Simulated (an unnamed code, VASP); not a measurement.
# Timings for SrLuS2: PBE and r²SCAN

The system is a crystal of composition SrLuS2. A relaxation of cell and atoms at the r²SCAN level (4 atoms, 5×5×5 k mesh) finished in 38 min in VASP, with 1 MPI rank on an Intel Xeon (Emerald Rapids).

Starting cell: 4 atoms, space group R-3m, edges of 4.105, 4.105 and 7.373 Å, angles of 106.2°, 90° and 120°, 25.47 Å³ per atom. Relaxation of cell and atoms, run with VASP 6.6.1. Settings: plane waves to 660 eV with PAW (Lu, S, Sr_sv); a 5×5×5 k mesh; no spin polarisation. r²SCAN took 38 min with 1 MPI rank on an Intel Xeon (Emerald Rapids). Result: relaxed volume 22.87 Å³/atom, no gap.

The time of r²SCAN includes a first relaxation with PBE, which took 5.8 min.

Starting cell: 4 atoms, space group R-3m, edges of 3.839, 3.839 and 7.426 Å, angles of 75°, 105° and 120°, 22.61 Å³ per atom. Relaxation of cell and atoms, run with the unnamed code. Further output: DOS, Bader charges, populations and fields on a grid. Settings: plane waves to 420 eV with PAW; a 7×7×7 k mesh; no spin polarisation; started from an earlier run. PBE result: relaxed volume 22.94 Å³/atom, no gap.

Each step of the r²SCAN run was launched with `mpirun -np 1 vasp_std > vasp.out`.

Each time is the wall time of a single run on a host shared with other jobs, which makes it rough. Results belong to these settings; their convergence is not shown here.
